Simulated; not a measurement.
# BGePH2F: results and run times by method

BGePH2F (SMILES FB[PH]#[Ge+]) has 6 atoms, and is taken here with a charge of +1 and with spin multiplicity 3, which need not be its ground state. A run at the PBE0/def2-TZVPD level (192 basis functions) took 42 s, on 2 threads of an Intel Xeon at 2.5 GHz (Skylake/Cascade Lake).

Neighbour distances include: Ge–P 2.26 Å, B–P 1.96 Å, B–F 1.30 Å, P–H 1.42 Å. Single point, computed with an electronic-structure code. Settings: def2-TZVPD (192 functions); unrestricted. PBE0 took 42 s on 2 threads of an Intel Xeon at 2.5 GHz (Skylake/Cascade Lake). Result: energy −2543.47910 hartree.

Another geometry was used too. Neighbour distances include: Ge–P 2.30 Å, B–P 1.86 Å, B–F 1.38 Å, P–H 1.39 Å. Single point, run with an electronic-structure code. Settings: def2-SVP (88 functions); unrestricted; no search from other starts. r²SCAN-D4 took 8.4 s on 2 threads of an Intel Xeon at 2.5 GHz (Skylake/Cascade Lake). Result: energy −2543.35771 hartree.

The PBE0/def2-TZVPD run was launched with `dft run input.yaml --threads 2 --pin off --max-ram 4350MiB --events-out events.jsonl --progress --plain --runs-dir runs`.

Times are wall-clock times, each measured once on a shared host, where other jobs can slow it. The program was a development build of December 2026, and later builds may differ in speed. Unless noted, its times include a search for a lower state from other starts. Results belong to these settings; their convergence is not shown here.
